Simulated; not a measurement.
# Timings for SiPHF2: r²SCAN, CCSD(T) and more

SiPHF2 (SMILES F[Si]#[PH]F) has 5 atoms, and is taken here as neutral and with spin multiplicity 1. A run at the CCSD(T)/def2-TZVPP level (160 basis functions) finished in 29 s, on 2 threads of an Arm Neoverse V2. Every run below took under a minute.

Neighbour distances: Si–P 2.27 Å, P–F 1.65 Å, Si–F 1.64 Å, P–H 1.41 Å. Single points, computed with an electronic-structure code. Each run used 2 threads of an Arm Neoverse V2.

| Method | Basis | Energy (hartree) | HOMO–LUMO gap (eV) | Wall time | Notes |
| --- | --- | --- | --- | --- | --- |
| r²SCAN-D4 | def2-SVP (69 functions) | −830.64755 | 2.12 | 1.1 s | no search from other starts |
| HF | STO-3G (29 functions) | −819.13286 | – | 0.10 s |  |

No cost ratio is given, since the runs differ in settings.

Another geometry was used too. Neighbour distances: Si–P 2.34 Å, P–F 1.65 Å, Si–F 1.64 Å, P–H 1.43 Å. Single point, run with an electronic-structure code. Settings: def2-TZVPP (160 functions). CCSD(T) (12 frozen orbitals) took 29 s on 2 threads of an Arm Neoverse V2. Result: energy −830.06998 hartree, correlation energy −0.79739 hartree.

The CCSD(T)/def2-TZVPP run was launched with `dft run input.yaml --threads 2 --pin off --max-ram 4350MiB --events-out events.jsonl --progress --plain --runs-dir runs`.

Times are wall-clock times, each measured once on a shared host, where other jobs can slow it. The times of the program are those of a development build of December 2026. Unless noted, its times include a search for a lower state from other starts. Results belong to these settings; their convergence is not shown here.
